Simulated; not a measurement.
# Timings for Si30As2: PBE, HSE06 and more

The system is a supercell of composition Si30As2. A run at the HSE06 level (32 atoms, 1×1×1 shifted k mesh) finished in 25 s, on 8 threads of an Arm Neoverse V2, building on an earlier run. Every run below took under a minute.

Cell: 32 atoms, edges of 9.474 Å, angles of 109.5°, 20.46 Å³ per atom. Single points with forces, run with an electronic-structure code. Settings: a 1×1×1 shifted k mesh; no spin polarisation. Hardware for each run: 8 threads of an Arm Neoverse V2.
- PBE (plane waves to 550 eV with PAW (an earlier set)): 3.1 s; gap 0.62 eV, largest force 0.039 eV/Å
- r²SCAN (plane waves to 500 eV with PAW (an earlier set)): 4.9 s; gap 0.70 eV, largest force 0.328 eV/Å
- HSE06 (plane waves to 420 eV with PAW (an earlier set); started from an earlier run; also populations and analysis of states): 25 s; largest force 0.390 eV/Å

No ratio to PBE is drawn for r²SCAN or HSE06, since the runs differ in settings. At one k point in this cell, the results of HSE06 may be off.

The HSE06 run was launched with `dft run input.yaml --threads 8 --pin off --max-ram 19783MiB --backend cpu --events-out ev --progress --plain --runs-dir out`.

Times are wall-clock times, each measured once on a shared host, where other jobs can slow it. The times of the program are those of a development build of December 2026. Gaps lie between the cell's highest filled and lowest empty level on the k mesh. The 1×1×1 mesh is coarse, and a denser one would cost more. Results belong to these settings; their convergence is not shown here.
